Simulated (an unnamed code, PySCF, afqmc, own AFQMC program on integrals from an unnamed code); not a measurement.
# Timings for N2: PBE and more

N2 has 2 atoms, and is taken here as neutral and with spin multiplicity 3, which need not be its ground state.

Neighbour distances: N–N 1.27 Å. The geometry need not be a minimum. Single points, computed with the unnamed code.

| Method | Basis | Energy (hartree) | Correlation energy (hartree) | Wall time | Hardware | Notes |
| --- | --- | --- | --- | --- | --- | --- |
| PBE | cc-pVTZ (60 functions) | −109.20705 | – | 3.2 s | 1 thread, Arm Neoverse V1 | unrestricted |
| r²SCAN | cc-pVTZ (60 functions) | −109.27620 | – | 4.1 s | 1 thread, Arm Neoverse V1 | unrestricted; also forces |
| HF | cc-pVTZ (60 functions) | −108.78710 | – | 0.93 s | 1 thread, Arm Neoverse V1 | unrestricted |
| B3LYP | cc-pVTZ (60 functions) | −109.33050 | – | 2.6 s | 1 thread, Arm Neoverse V1 | unrestricted |
| r²SCANh | cc-pVTZ (60 functions) | −109.26930 | – | 6.5 s | 1 thread, Arm Neoverse V1 | unrestricted |
| ωB97M-V | cc-pVTZ (60 functions) | −109.29681 | – | 9.0 s | 1 thread, Arm Neoverse V1 | unrestricted; also forces |
| B2PLYP | cc-pVTZ (60 functions) | −109.25197 | – | 2.2 s | 1 thread, Arm Neoverse V1 | 2 frozen orbitals; unrestricted |
| MP2 | def2-SVPD (40 functions) | −108.91821 | −0.27022 | 0.67 s | 1 thread, Arm Neoverse V1 | no frozen orbitals; restricted open-shell; density fitting; also forces |
| RPA@PBE | cc-pVTZ (60 functions) | −109.28917 | −0.52293 | 4.7 s | 1 thread, Arm Neoverse V1 | 2 frozen orbitals; unrestricted |
| FIC-NEVPT4(SD)(10,6) | cc-pVDZ (28 functions) | −109.08702 | – | 0.96 s | 1 thread, Arm Neoverse V1 | restricted open-shell; scalar-relativistic |
| CCSD(T) | cc-pVTZ (60 functions) | −109.13419 | −0.36018 | 8.5 s | 1 thread, Arm Neoverse V1 | 2 frozen orbitals; restricted open-shell; also forces |
| full CI | 6-31G (18 functions) | −108.89915 | – | 31 s | 1 thread, Arm Neoverse V1 | 2 frozen orbitals; restricted open-shell |
| full CI | 6-31G (18 functions) | −108.89915 | – | 26 s | 1 × NVIDIA H100 + 1 thread, AMD EPYC 7R13 (Zen 3) | 2 frozen orbitals; restricted open-shell |

No ratio to PBE/cc-pVTZ is drawn for the higher levels, because of different hardware or settings or searches for a lower state. ⟨S²⟩ of the unrestricted determinant reaches 2.28, against 2.00 for a pure spin state.

Another geometry was used too. Neighbour distances: N–N 1.41 Å. Single points, run with the unnamed code. Settings: aug-cc-pVTZ (92 functions); unrestricted. Each one ran with one NVIDIA H100 GPU and 2 threads of an AMD EPYC 7R13 (Zen 3).

| Method | Energy (hartree) | Correlation energy (hartree) | Wall time | Notes |
| --- | --- | --- | --- | --- |
| PBE | −109.19934 | – | 8.0 s |  |
| r²SCAN | −109.26373 | – | 3.3 s |  |
| PBE0 | −109.18973 | – | 3.8 s |  |
| B2PLYP | −109.23275 | – | 3.2 s | 2 frozen orbitals |
| RPA@PBE | −109.29217 | −0.56108 | 23 s | 2 frozen orbitals |
| CCSD(T) | −109.12965 | −0.35083 | 14 s | 2 frozen orbitals |

No ratio to PBE is drawn for the higher levels, because of searches for a lower state. ⟨S²⟩ of the unrestricted determinant reaches 2.65, against 2.00 for a pure spin state. The T1 diagnostic reaches 0.091, so coupled cluster is less dependable here than usual. A busy host probably lengthened the run of B2PLYP.

Another geometry was used too. Neighbour distances: N–N 1.09 Å. Single points, run with PySCF 2.14.0. Settings: STO-3G (10 functions); unrestricted. Each run used 1 thread of an Arm Neoverse V1.

| Method | Energy (hartree) | Correlation energy (hartree) | Notes |
| --- | --- | --- | --- |
| PBE | −107.64410 | – |  |
| r²SCAN | −107.72299 | – |  |
| PBE0 | −107.65270 | – |  |
| B2PLYP | −107.62023 | – | 2 frozen orbitals |
| MP2 | −107.33312 | −0.11927 | 2 frozen orbitals |
| CISD | −107.33641 | −0.12256 | 2 frozen orbitals |
| CCSD(T) | −107.34320 | −0.12935 | 2 frozen orbitals |
| CCSDT | −107.34360 | −0.12975 | 2 frozen orbitals |

No ratio to PBE is drawn for the higher levels, because of a very short run. CCSDT lies 0.40 millihartree below CCSD(T).

Neighbour distances: N–N 1.09 Å. Single point, run with afqmc (an in-house AFQMC program). Settings: cc-pVQZ (110 functions); unrestricted; 10 correlated electrons; integrals made beforehand; AFQMC/HF (phaseless, with the HF trial state; statistical error 0.94 millihartree) on one NVIDIA H100 GPU and 2 threads of an AMD EPYC 7R13 (Zen 3). Result: energy −109.08118 hartree.

The AFQMC/HF/cc-pVQZ run was launched with `afqmc ham --method phaseless --trial hf --walkers 200 --populations 10 --least-time 40 --time-step 0.005 --steps-per-block 20 --equilibration-blocks 112 --max-blocks 4000 --target-error 0.0009500000000000001 --factor-cut 1e-05 --start spin_pure --seed 2788 --taylor-order 6`.

Each time is the wall time of a single run on a host shared with other jobs, which makes it rough. Other jobs may have used the GPU too. The times of the unnamed code are those of a development build of December 2026. Unless noted, its times include a search for a lower state from other starts. Results belong to these settings; their convergence is not shown here.
